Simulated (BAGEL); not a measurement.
# C2H5PSi at 3 levels of theory: results, times and hardware

C2H5PSi (SMILES [SiH3]C1=CP1) has 9 atoms, and is taken here as neutral and with spin multiplicity 1. A run at the B3LYP/cc-pVDZ level (89 basis functions) finished in 9.3 s in BAGEL, on 1 thread of an Arm Neoverse V2. Every run below took under ten seconds.

Neighbour distances include: C–P 1.83 to 1.87 Å, Si–C 1.87 Å, C–C 1.31 Å, P–H 1.42 Å. Single points, run with BAGEL 1.2.2. Settings: cc-pVDZ (89 functions); density fitting with qzvpp-jkfit. Each run used 1 thread of an Arm Neoverse V2.
- HF: 1.9 s; energy −708.23599 hartree, HOMO–LUMO gap 12.42 eV, dipole 1.46 D
- B3LYP: 9.3 s; energy −710.01689 hartree, HOMO–LUMO gap 5.72 eV, dipole 1.37 D
- PBE0: 9.0 s; energy −709.62997 hartree, HOMO–LUMO gap 6.09 eV, dipole 1.45 D

No ratio to HF is drawn for B3LYP or PBE0, because of a very short run.

The B3LYP run was launched with `BAGEL_NUM_THREADS=1 BAGEL job.json > job.out`.

Each time is the wall time of a single run on a host shared with other jobs, which makes it rough. Results belong to these settings; their convergence is not shown here.
